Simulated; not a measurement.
# How long does r²SCAN take for GeSiHClF?

GeSiHClF has 5 atoms, and is taken here with a charge of +1 and with spin multiplicity 1. A run at the r²SCAN-D4/def2-SVP level (87 basis functions) needed 1.4 s, on 2 threads of an Intel Xeon Platinum 8259CL (Cascade Lake).

Neighbour distances: Ge–Cl 2.06 Å, Ge–Si 2.77 Å, Si–F 1.61 Å, Si–H 1.47 Å. Single points, run with an electronic-structure code. Each run used 2 threads of an Intel Xeon Platinum 8259CL (Cascade Lake).
- r²SCAN-D4 (def2-SVP, 87 functions; no search from other starts): 1.4 s; energy −2926.20582 hartree, HOMO–LUMO gap 2.18 eV
- HF (STO-3G, 42 functions): 0.34 s; energy −2890.36882 hartree

No cost ratio is given, since the runs differ in settings.

The r²SCAN-D4/def2-SVP run was launched with `dft run input.yaml --threads 2 --pin off --max-ram 4350MiB --events-out events.jsonl --progress --plain --runs-dir runs`.

Each time is the wall time of a single run on a shared host, where other jobs can slow it. The times of the program are those of a development build of December 2026. Unless noted, its times include a search for a lower state from other starts. Results belong to these settings; their convergence is not shown here.
